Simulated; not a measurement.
# How long does CCSD(T) take for C3FGeN3?

C3FGeN3 (SMILES N#[C][Ge]([F])([C]#N)[C]#N) has 8 atoms, and is taken here as neutral and with spin multiplicity 1. A run at the CCSD(T)/def2-TZVPP level (265 basis functions) took 11 min, on 4 threads of an Arm Neoverse V1.

Neighbour distances: Ge–F 1.71 Å, Ge–C 1.90 Å, C–N 1.15 Å. Single points, computed with an electronic-structure code. Each one ran with 4 threads of an Arm Neoverse V1.

| Method | Basis | Energy (hartree) | Correlation energy (hartree) | HOMO–LUMO gap (eV) | Dipole (D) | Wall time | Notes |
| --- | --- | --- | --- | --- | --- | --- | --- |
| LDA | def2-TZVPP (265 functions) | −2449.39703 | – | 5.42 | – | 1.8 s |  |
| BLYP-D4 | def2-TZVPP (265 functions) | −2455.57156 | – | 5.63 | – | 2.9 s |  |
| B97M-V | def2-TZVPP (265 functions) | −2455.10596 | – | 6.27 | – | 12 s |  |
| r²SCAN-D4 | def2-TZVPP (265 functions) | −2455.34665 | – | 6.15 | 0.84 | 7.5 s | also forces |
| HSE06-D4 | def2-TZVPP (265 functions) | −2454.84904 | – | 7.29 | – | 6.0 s |  |
| PBE0-D4 | def2-TZVPP (265 functions) | −2454.86621 | – | 8.08 | – | 5.5 s |  |
| ωB97X-V | def2-TZVPP (265 functions) | −2455.24190 | – | 12.73 | – | 12 s |  |
| PBE-QIDH | def2-TZVPP (265 functions) | −2454.48305 | – | – | – | 11 s | 16 frozen orbitals |
| MP2 | def2-QZVPP (488 functions) | −2453.81123 | −1.83022 | – | – | 42 s | 16 frozen orbitals |
| RPA@PBE | def2-TZVPP (265 functions) | −2454.04136 | −2.21587 | – | – | 9.0 s | 16 frozen orbitals |
| CCSD(T) | def2-TZVPP (265 functions) | −2453.46925 | −1.54471 | – | – | 11 min | 16 frozen orbitals |

At the same numerical settings on the same kind of machine, PBE-QIDH/def2-TZVPP took about 6.0 times as long as LDA/def2-TZVPP, RPA@PBE/def2-TZVPP about 5.1 times and CCSD(T)/def2-TZVPP about 360 times. No ratio to LDA/def2-TZVPP is drawn for r²SCAN-D4/def2-TZVPP or MP2/def2-QZVPP, since the runs differ in settings.

The CCSD(T)/def2-TZVPP run was launched with `dft run in.yaml --threads 4 --pin off --events-out ev --progress --plain --max-ram 11315MiB`.

Each time is the wall time of a single run on a host shared with other jobs, which makes it rough. The program was a development build of December 2026, and later builds may differ in speed. Unless noted, its times include a search for a lower state from other starts. The results hold for the settings shown, and need not be converged.
